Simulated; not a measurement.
# How long does r²SCAN take for SnSi2H3OBr?

SnSi2H3OBr (SMILES [SiH3][Si]1=[Sn]([Br])[O]1) has 8 atoms, and is taken here as neutral and with spin multiplicity 1. A run at the r²SCAN-D4/def2-SVP level (123 basis functions) took 2.6 s, on 2 threads of an Intel Xeon Platinum 8259CL (Cascade Lake).

Neighbour distances include: Sn–Br 2.52 Å, Sn–Si 2.61 Å, Sn–O 2.41 Å, Si–Si 2.33 Å. Single points, run with an electronic-structure code. Hardware for each run: 2 threads of an Intel Xeon Platinum 8259CL (Cascade Lake).

| Method | Basis | Energy (hartree) | HOMO–LUMO gap (eV) | Wall time | Notes |
| --- | --- | --- | --- | --- | --- |
| r²SCAN-D4 | def2-SVP (123 functions) | −3443.95795 | 2.44 | 2.6 s | no search from other starts; core potential |
| HF | STO-3G (71 functions) | −9154.75940 | – | 1.9 s |  |

No ratio is drawn from the two times, since the runs differ in settings.

The r²SCAN-D4/def2-SVP run was launched with `dft run input.yaml --threads 2 --pin off --max-ram 4350MiB --events-out events.jsonl --progress --plain --runs-dir runs`.

Times are wall-clock times, each measured once on a host shared with other jobs, which makes it rough. The times of the program are those of a development build of December 2026. Unless noted, its times include a search for a lower state from other starts. The results hold for the settings shown, and need not be converged.
